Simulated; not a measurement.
# CdCl2: results and run times by method

The system is a crystal of composition CdCl2. A run at the HSE06 level (3 atoms, 6×6×6 k mesh) took 5.6 min, on 2 threads of an Intel Xeon at 2.7 GHz. Every run below took under ten minutes.

Cell: 3 atoms, space group R3m, edges of 6.595 Å, angles of 32.3°, 24.22 Å³ per atom. Single points with forces and stress, computed with an electronic-structure code. Settings: no spin polarisation.
- PBE (plane waves to 420 eV with PAW; 6×6×6 mesh): 1.4 s on 4 threads of an Arm Neoverse V1; gap 2.81 eV, pressure 2.6 GPa, largest force 0.096 eV/Å
- r²SCAN (plane waves to 500 eV with PAW; 8×8×8 mesh; also bands on a path): 13 s on 2 threads of an Intel Xeon at 2.7 GHz; gap 3.34 eV, pressure 0.9 GPa, largest force 0.013 eV/Å
- HSE06 (plane waves to 420 eV with PAW; 6×6×6 mesh; also bands on a path): 5.6 min on 2 threads of an Intel Xeon at 2.7 GHz; gap 4.10 eV, pressure 1.3 GPa, largest force 0.119 eV/Å
- PBE0 (plane waves to 420 eV with PAW; 6×6×6 mesh; also bands on a path): 5.7 min on 2 threads of an Intel Xeon at 2.7 GHz; gap 4.81 eV, pressure 1.2 GPa, largest force 0.127 eV/Å

No ratio to PBE is drawn for r²SCAN, HSE06 or PBE0, since the runs differ in hardware and settings. From PBE to HSE06 the gap goes from 2.81 to 4.10 eV.

Starting cell: 3 atoms, space group R3m, edges of 6.638 Å, angles of 32.3°, 24.70 Å³ per atom. Relaxations of cell and atoms, run with an electronic-structure code. Settings: an 8×8×8 k mesh; no spin polarisation. Each run used 2 threads of an Intel Xeon at 2.7 GHz.
- PBE-D4 (plane waves to 420 eV with PAW): 22 s; relaxed volume 24.79 Å³/atom, gap 2.76 eV
- r²SCAN+rVV10 (plane waves to 500 eV with PAW): 1.8 min; relaxed volume 24.22 Å³/atom, gap 3.29 eV

No ratio is drawn from the two times, since the runs differ in settings.

The HSE06 run was launched with `dft run input.yaml --threads 2 --pin off --max-ram 2211MiB --backend cpu --events-out ev --progress --plain --runs-dir out`.

Times are wall-clock times, each measured once on a shared host, where other jobs can slow it. The times of the program are those of a development build of December 2026. Gaps are read on the k mesh, which can miss the band edges. The results hold for the settings shown, and need not be converged.
